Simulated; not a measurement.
# Nb2In30O48: results and run times by method

The system is a supercell of composition Nb2In30O48. A run at the r²SCAN level (80 atoms, 1×1×1 shifted k mesh) needed 4.4 s, on one NVIDIA GB200 GPU and 8 threads of an Arm Neoverse V2. Every run below took under ten seconds.

Cell: 80 atoms, edges of 10.161 Å, angles of 90°, 13.12 Å³ per atom. Single point with forces, populations and analysis of states, computed with an electronic-structure code. Settings: plane waves to 500 eV with PAW; a 1×1×1 shifted k mesh; no spin polarisation; symmetry off. r²SCAN took 4.4 s on one NVIDIA GB200 GPU and 8 threads of an Arm Neoverse V2. Result: gap 0.09 eV, largest force 0.290 eV/Å.

Starting cell: 80 atoms, edges of 10.161 Å, angles of 90°, 13.12 Å³ per atom. Its atoms' positions may differ from those above. Relaxation of the atoms, computed with an electronic-structure code. Further output: populations. Settings: plane waves to 420 eV with PAW; a 1×1×1 shifted k mesh; no spin polarisation; symmetry off. PBEsol took 8.4 s on one NVIDIA GB200 GPU and 8 threads of an Arm Neoverse V2. Result: gap 0.10 eV.

The r²SCAN run was launched with `dft run in.yaml --threads 8 --pin off --max-ram 118750MiB --runs-dir r --events-out ev --progress --plain --backend cuda --devices 0, --max-vram 170GiB`.

Times are wall-clock times, each measured once on a host shared with other jobs, which makes it rough. Other jobs may have used the GPU too. The program was a development build of December 2026, and later builds may differ in speed. Gaps lie between the cell's highest filled and lowest empty level on the k mesh. The results hold for the settings shown, and need not be converged.
